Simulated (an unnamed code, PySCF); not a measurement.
# What B97-D cost for C4H8F2

C4H8F2 (SMILES CCCC(F)F) has 14 atoms, and is taken here as neutral and with spin multiplicity 1.

Neighbour distances: C–F 1.35 to 1.36 Å, C–C 1.50 to 1.52 Å, C–H 1.10 to 1.11 Å. NMR calculations, run with PySCF 2.14.0 (with in-house routines). Settings: pcSseg-1 (142 functions); density fitting. Each one ran with 1 thread of an Intel Xeon Platinum 8488C (Sapphire Rapids).

| Method | Mean C shielding (ppm) | Mean H shielding (ppm) | HOMO–LUMO gap (eV) | Wall time |
| --- | --- | --- | --- | --- |
| B97-D | 128.7 | 29.57 | 8.42 | 19 s |
| KT2 | 133.5 | 29.37 | 8.28 | 19 s |
| B3LYP | 128.8 | 29.58 | 10.14 | 15 s |
| PBE0 | 135.6 | 29.49 | 10.72 | 14 s |
| mPW1PW91 | 134.8 | 29.54 | 10.80 | 14 s |

At the same numerical settings on the same kind of machine, PBE0 took about 0.74 times as long as B97-D. A ratio under one can come from fewer iterations or a quieter host.

Another geometry was used too. Neighbour distances: C–F 1.37 Å, C–C 1.52 to 1.53 Å, C–H 1.11 to 1.12 Å. Single points, computed with the unnamed code. Each run used 2 threads of an Intel Xeon at 2.7 GHz.

| Method | Basis | Energy (hartree) | Correlation energy (hartree) | Notes |
| --- | --- | --- | --- | --- |
| MP2 | def2-TZVPP (298 functions) | −356.35258 | −1.19121 | 6 frozen orbitals |
| CCSD(T) | def2-SVP (124 functions) | −355.75984 | −1.01812 | 6 frozen orbitals |

Another geometry was used too. Neighbour distances: C–F 1.36 Å, C–C 1.52 to 1.53 Å, C–H 1.09 to 1.10 Å. Single point, computed with the unnamed code. Settings: def2-SVP (124 functions); no search from other starts. r²SCAN-D4 result: energy −356.48107 hartree.

The CCSD(T)/def2-SVP run was launched with `dft run input.yaml --threads 2 --pin off --max-ram 4350MiB --events-out events.jsonl --progress --plain --runs-dir runs`.

Times are wall-clock times, each measured once on a shared host, where other jobs can slow it. Results belong to these settings; their convergence is not shown here.
